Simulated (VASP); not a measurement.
# Timings for Al16As15: PBE and r²SCAN

The system is a supercell of composition Al16As15 with a charge of +2 per cell. A run at the r²SCAN level (31 atoms, 3×3×3 shifted k mesh) needed 61 min in VASP, with 1 MPI rank on an Intel Xeon Platinum 8481C (Sapphire Rapids).

Cell: 31 atoms, edges of 9.921 Å, angles of 109.5°, 24.25 Å³ per atom. Single point with forces, stress and populations, computed with VASP 6.6.1. Settings: plane waves to 400 eV with PAW (Al, As); a 2×2×2 shifted k mesh; spin-polarised. PBE took 16 min with 1 MPI rank on an Intel Xeon Platinum 8259CL (Cascade Lake). Result: no gap, largest force 0.018 eV/Å, net moment 0.51 μB.

Another structure of this composition: 31 atoms, edges of 9.828 Å, angles of 109.5°, 23.57 Å³ per atom. Single point with forces, stress and populations, computed with VASP 6.6.1. Settings: plane waves to 440 eV with PAW (Al, As); a 3×3×3 shifted k mesh; spin-polarised. r²SCAN took 61 min with 1 MPI rank on an Intel Xeon Platinum 8481C (Sapphire Rapids). Result: no gap, largest force 0.541 eV/Å, net moment 0.02 μB.

The forces show that the atoms are well away from equilibrium. The time of r²SCAN includes a first step with PBE, which took 21 min.

Each step of the r²SCAN run was launched with `mpirun -np 1 vasp_std > vasp.out`.

Times are wall-clock times, each measured once on a host shared with other jobs, which makes it rough. Results belong to these settings; their convergence is not shown here.
